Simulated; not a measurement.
Timings for C3H7AlF2O: B3LYP5 and PBE0

C3H7AlF2O has 14 atoms, and is taken here with a charge of +1 and with spin multiplicity 2. A run at the PBE0/def2-SVPD level (209 basis functions) finished in 17 s, on 2 threads of an AMD EPYC 9R45 (Zen 5).

Neighbour distances include: Al–F 1.65 Å, Al–O 1.68 Å, C–O 1.41 Å, C–C 1.52 Å. Single point, computed with an electronic-structure code. Settings: def2-SVPD (209 functions); unrestricted. PBE0 took 17 s on 2 threads of an AMD EPYC 9R45 (Zen 5). Result: energy −634.80754 hartree.

Another geometry was used too. Neighbour distances include: Al–F 1.61 to 1.65 Å, Al–O 1.64 Å, C–O 1.45 Å, C–C 1.50 to 1.54 Å. The geometry need not be a minimum. Single point with forces, computed with an electronic-structure code. Settings: aug-cc-pVDZ (228 functions); unrestricted. B3LYP5 took 34 s on 4 threads of an Arm Neoverse V2. Result: energy −635.50576 hartree.

The PBE0/def2-SVPD run was launched with:
    dft run input.yaml --threads 2 --pin off --max-ram 6090MiB --events-out events.jsonl --progress --plain --runs-dir runs

Each time is the wall time of a single run on a shared host, where other jobs can slow it. The times of the program are those of a development build of December 2026. Unless noted, its times include a search for a lower state from other starts. The results hold for the settings shown, and need not be converged.
